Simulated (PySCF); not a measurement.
# How long does PBE0 take for C7H10F?

C7H10F (SMILES CCC(F)c1c[c+]1C) has 18 atoms, and is taken here with a charge of +1 and with spin multiplicity 1. A TDDFT calculation at the PBE0/def2-SVPD level (243 basis functions) needed 52 s in PySCF, on 1 thread of an Arm Neoverse V2. Every run below took under a minute.

Neighbour distances: C–F 1.37 Å, C–C 1.38 to 1.55 Å, C–H 1.07 to 1.10 Å. TDDFT calculations with polarisability, computed with PySCF 2.14.0 (with in-house routines). Settings: def2-SVPD (243 functions); density fitting. Each run used 1 thread of an Arm Neoverse V2.
- HCTH407 (1 singlet and 5 triplets; Tamm–Dancoff): 48 s; lowest singlet excitation 4.67 eV, HOMO–LUMO gap 4.57 eV
- PBE0 (6 singlets and 2 triplets; also fields on a grid): 52 s; lowest singlet excitation 6.00 eV, HOMO–LUMO gap 7.08 eV

No ratio is drawn from the two times, since the runs differ in settings.

Each time is the wall time of a single run on a shared host, where other jobs can slow it. Results belong to these settings; their convergence is not shown here.
